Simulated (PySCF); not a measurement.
# Sm2H7: results and run times by method

Sm2H7 has 9 atoms, and is taken here with a charge of −1 and with spin multiplicity 1. A run at the B3LYP level (101 basis functions) needed 7.3 s in PySCF, on 2 threads of an Arm Neoverse V1, building on an earlier run. Every run below took under a minute.

Neighbour distances: Sm–Sm 3.43 Å, Sm–H 2.15 to 2.28 Å. Single points with forces, run with PySCF 2.14.0. Settings: Sm lcecp-1-SVP with ECP51, H def2-SVP (101 functions); density fitting; 5 f electrons in the core, outside the multiplicity; started from an earlier run. Hardware for each run: 2 threads of an Arm Neoverse V1.

| Method | Energy (hartree) | HOMO–LUMO gap (eV) | Wall time |
| --- | --- | --- | --- |
| M06-L | −73.59416 | 3.26 | 11 s |
| B3LYP | −73.63010 | 3.91 | 7.3 s |
| TPSSh | −73.60617 | 3.51 | 11 s |
| ωB97X | −73.59599 | 8.49 | 9.7 s |

No ratio to M06-L is drawn for B3LYP, TPSSh or ωB97X, because of a start from an earlier run.

The B3LYP run was launched with `OMP_NUM_THREADS=2 python run.py`.

Each time is the wall time of a single run on a host shared with other jobs, which makes it rough. The results hold for the settings shown, and need not be converged.
